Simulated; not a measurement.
# What r²SCAN and PBE0 cost for C6H8O

C6H8O (SMILES C#CC1COC1C) has 15 atoms, and is taken here as neutral and with spin multiplicity 3, which need not be its ground state. A run at the PBE0/def2-SVPD level (207 basis functions) took 85 s, on 2 threads of an Intel Xeon at 2.5 GHz (Skylake/Cascade Lake). Every run below took under five minutes.

Neighbour distances: C–O 1.43 to 1.44 Å, C–C 1.21 to 1.56 Å, C–H 1.07 to 1.11 Å. Single point, computed with an electronic-structure code. Settings: def2-SVPD (207 functions); unrestricted. PBE0 took 85 s on 2 threads of an Intel Xeon at 2.5 GHz (Skylake/Cascade Lake). Result: energy −307.80180 hartree.

Another geometry was used too. Neighbour distances: C–O 1.43 to 1.44 Å, C–C 1.20 to 1.55 Å, C–H 1.05 to 1.10 Å. Single point, computed with an electronic-structure code. Settings: def2-SVP (138 functions); unrestricted; no search from other starts. r²SCAN-D4 took 22 s on 2 threads of an Intel Xeon at 2.5 GHz (Skylake/Cascade Lake). Result: energy −307.95310 hartree.

The PBE0/def2-SVPD run was launched with `dft run input.yaml --threads 2 --pin off --max-ram 5220MiB --events-out events.jsonl --progress --plain --runs-dir runs`.

Times are wall-clock times, each measured once on a shared host, where other jobs can slow it. The times of the program are those of a development build of December 2026. Unless noted, its times include a search for a lower state from other starts. The results hold for the settings shown, and need not be converged.
